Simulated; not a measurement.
# C6H16FeN6: results and run times by method

C6H16FeN6 has 29 atoms, and is taken here as neutral and with spin multiplicity 5, which need not be its ground state. A run at the RPA@PBE/def2-TZVP level (513 basis functions) took 10 s, on one NVIDIA H100 GPU and 2 threads of an AMD EPYC 7R13 (Zen 3), building on an earlier run. Every run below took under a minute.

Neighbour distances include: Fe–N 2.25 Å, Fe–C 2.10 Å, C–N 1.17 to 1.47 Å, C–C 1.52 Å. Single points, computed with an electronic-structure code. Settings: unrestricted; no search from other starts. Hardware for each run: one NVIDIA H100 GPU and 2 threads of an AMD EPYC 7R13 (Zen 3).

| Method | Basis | Energy (hartree) | Correlation energy (hartree) | Wall time | Notes |
| --- | --- | --- | --- | --- | --- |
| LDA | def2-TZVP (513 functions) | −1823.43796 | – | 4.9 s | density fitting; started from an earlier run |
| PBE-D4 | def2-TZVP (513 functions) | −1829.85585 | – | 5.5 s | density fitting; started from an earlier run |
| r²SCAN-D4 | def2-TZVP (513 functions) | −1830.44745 | – | 7.5 s | density fitting; started from an earlier run |
| HF | STO-3G (94 functions) | −1805.21255 | – | 1.8 s |  |
| LC-ωPBE | def2-TZVP (513 functions) | −1830.22007 | – | 7.5 s | density fitting; started from an earlier run |
| PBE0-D4 | def2-TZVP (513 functions) | −1829.91155 | – | 6.0 s | density fitting; started from an earlier run |
| r²SCANh-D4 | def2-TZVP (513 functions) | −1830.40466 | – | 9.5 s | density fitting; started from an earlier run |
| MP2 | def2-TZVP (513 functions) | −1828.60435 | −2.64768 | 7.5 s | 17 frozen orbitals; started from an earlier run |
| RPA@PBE | def2-TZVP (513 functions) | −1829.93693 | −4.20048 | 10 s | 17 frozen orbitals; started from an earlier run |

No ratio to PBE-D4/def2-TZVP is drawn for the higher levels, because of different settings or a start from an earlier run. ⟨S²⟩ of the unrestricted determinant reaches 7.27, against 6.00 for a pure spin state.

The RPA@PBE/def2-TZVP run was launched with `dft run in.yaml --threads 2 --pin off --events-out ev --progress --plain --max-ram 22528MiB --backend cuda --devices 0, --max-vram 18GiB`.

Times are wall-clock times, each measured once on a host shared with other jobs, which makes it rough. Other jobs may have used the GPU too. The program was a development build of December 2026, and later builds may differ in speed. The results hold for the settings shown, and need not be converged.
